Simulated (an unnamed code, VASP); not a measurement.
# What r²SCAN cost for Mg3BiSb

The system is a crystal of composition Mg3BiSb. A relaxation of cell and atoms at the r²SCAN+rVV10 level (10 atoms, 4×4×4 k mesh) finished in 50 s in the unnamed code, on 4 threads of an Arm Neoverse V2.

Starting cell: 10 atoms, space group I4/mcm, edges of 7.418 Å, angles of 121.4°, 121.4° and 87.5°, 28.21 Å³ per atom. Relaxation of cell and atoms, computed with the unnamed code. Further output: fields on a grid. Settings: plane waves to 500 eV with PAW; a 4×4×4 k mesh; no spin polarisation. r²SCAN+rVV10 took 50 s on 4 threads of an Arm Neoverse V2. Result: relaxed volume 28.32 Å³/atom, no gap.

The cell is the same as at the start above. Single point with forces and stress, computed with VASP 6.6.1. Settings: plane waves to 600 eV with PAW (Bi_d, Mg, Sb); a 4×4×4 k mesh; no spin polarisation. PBEsol result: no gap, pressure 0.1 GPa, largest force 0.015 eV/Å.

The r²SCAN+rVV10 run was launched with `dft run input.yaml --threads 4 --pin off --max-ram 4608MiB --backend cpu --events-out ev --progress --plain --runs-dir out`.

Times are wall-clock times, each measured once on a shared host, where other jobs can slow it. The unnamed code was a development build of December 2026, and later builds may differ in speed. Results belong to these settings; their convergence is not shown here.
